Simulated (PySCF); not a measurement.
# Timings for C4H5FO2: KT3, PBE0 and more

C4H5FO2 (SMILES COC(=O)C=CF) has 12 atoms, and is taken here as neutral and with spin multiplicity 1. A TDDFT calculation at the PBE0/def2-SVPD level (189 basis functions) needed 24 s in PySCF, on 1 thread of an Intel Xeon Platinum 8488C (Sapphire Rapids).

Neighbour distances: C–F 1.33 Å, C–O 1.21 to 1.42 Å, C–C 1.33 to 1.48 Å, C–H 1.08 to 1.09 Å. TDDFT calculations with polarisability, run with PySCF 2.14.0 (with in-house routines). Settings: density fitting.

| Method | Basis | Lowest singlet excitation (eV) | HOMO–LUMO gap (eV) | Wall time | Hardware | Notes |
| --- | --- | --- | --- | --- | --- | --- |
| KT3 | ANO-RCC-VDZP (123 functions) | 4.54 | 4.44 | 53 s | 1 thread, Intel Xeon Platinum 8375C (Ice Lake) | 6 singlets and 5 triplets; Tamm–Dancoff |
| CAM-B3LYP | def2-TZVP (247 functions) | 5.30 | 9.39 | 34 s | 1 thread, Intel Xeon Platinum 8375C (Ice Lake) | 1 singlet; Tamm–Dancoff |
| PBE0 | def2-SVPD (189 functions) | 5.03 | 6.88 | 24 s | 1 thread, Intel Xeon Platinum 8488C (Sapphire Rapids) | 6 singlets and 2 triplets; also fields on a grid |

No ratio to KT3/ANO-RCC-VDZP is drawn for CAM-B3LYP/def2-TZVP or PBE0/def2-SVPD, since the runs differ in hardware or settings.

Each time is the wall time of a single run on a shared host, where other jobs can slow it. The results hold for the settings shown, and need not be converged.
